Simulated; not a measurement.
# How long does r²SCAN take for SiH2TeO2?

SiH2TeO2 has 6 atoms, and is taken here as neutral and with spin multiplicity 3, which need not be its ground state. A run at the r²SCAN-D4/def2-SVP level (82 basis functions) took 4.5 s, on 2 threads of an Arm Neoverse V2.

Neighbour distances: Si–O 1.50 to 1.61 Å, Si–H 1.45 Å, O–H 0.95 Å. No bond of normal length joins SiH2O2 and Te, which come within 2.99 Å. Single points, computed with an electronic-structure code. Settings: unrestricted. Hardware for each run: 2 threads of an Arm Neoverse V2.

| Method | Basis | Energy (hartree) | Wall time | Notes |
| --- | --- | --- | --- | --- |
| r²SCAN-D4 | def2-SVP (82 functions) | −708.95128 | 4.5 s | no search from other starts; core potential |
| HF | STO-3G (48 functions) | −6981.49301 | 3.0 s |  |

No ratio is drawn from the two times, since the runs differ in settings. ⟨S²⟩ of the unrestricted determinant reaches 2.31, against 2.00 for a pure spin state.

The r²SCAN-D4/def2-SVP run was launched with `dft run input.yaml --threads 2 --pin off --max-ram 4350MiB --events-out events.jsonl --progress --plain --runs-dir runs`.

Times are wall-clock times, each measured once on a host shared with other jobs, which makes it rough. The times of the program are those of a development build of December 2026. Unless noted, its times include a search for a lower state from other starts. Results belong to these settings; their convergence is not shown here.
